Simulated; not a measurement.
# How long does r²SCAN take for GaAlSiH4F?

GaAlSiH4F has 8 atoms, and is taken here with a charge of +1 and with spin multiplicity 1. A run at the r²SCAN-D4/def2-SVP level (102 basis functions) needed 2.5 s, on 2 threads of an Arm Neoverse V2. Every run below took under ten seconds.

Neighbour distances include: Ga–F 2.19 Å, Al–Si 2.54 Å, Al–F 1.79 Å, Si–H 1.48 Å. Single points, run with an electronic-structure code. Each run used 2 threads of an Arm Neoverse V2.
- r²SCAN-D4 (def2-SVP, 102 functions; no search from other starts): 2.5 s; energy −2558.18698 hartree, HOMO–LUMO gap 2.13 eV
- HF (STO-3G, 45 functions): 1.2 s; energy −2525.66535 hartree

No ratio is drawn from the two times, since the runs differ in settings.

The r²SCAN-D4/def2-SVP run was launched with `dft run input.yaml --threads 2 --pin off --max-ram 4350MiB --events-out events.jsonl --progress --plain --runs-dir runs`.

Times are wall-clock times, each measured once on a shared host, where other jobs can slow it. The times of the program are those of a development build of December 2026. Unless noted, its times include a search for a lower state from other starts. Results belong to these settings; their convergence is not shown here.
